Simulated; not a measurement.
# The cost of calculations on C2H9NSi2

C2H9NSi2 (SMILES C=C[SiH2]N[SiH3]) has 14 atoms, and is taken here as neutral and with spin multiplicity 3, which need not be its ground state. A run at the r²SCAN-D4/def2-SVP level (123 basis functions) needed 5.1 s, on 2 threads of an Intel Xeon at 2.7 GHz. Every run below took under ten seconds.

Neighbour distances include: Si–N 1.73 Å, Si–C 1.88 Å, C–C 1.32 Å, Si–H 1.46 to 1.47 Å. Single point, computed with an electronic-structure code. Settings: def2-SVP (123 functions); unrestricted; no search from other starts. r²SCAN-D4 took 5.1 s on 2 threads of an Intel Xeon at 2.7 GHz. Result: energy −714.80335 hartree.

Another geometry was used too. Neighbour distances include: Si–N 1.78 to 1.80 Å, Si–C 1.91 Å, C–C 1.36 Å, Si–H 1.42 to 1.51 Å. The geometry need not be a minimum. Single point with forces, computed with an electronic-structure code. Settings: 6-31G (71 functions); unrestricted. B97M-V took 7.0 s on 4 threads of an Arm Neoverse V2. Result: energy −714.88804 hartree, dipole 0.54 D.

The r²SCAN-D4/def2-SVP run was launched with `dft run input.yaml --threads 2 --pin off --max-ram 4350MiB --events-out events.jsonl --progress --plain --runs-dir runs`.

Each time is the wall time of a single run on a host shared with other jobs, which makes it rough. The program was a development build of December 2026, and later builds may differ in speed. Unless noted, its times include a search for a lower state from other starts. The results hold for the settings shown, and need not be converged.
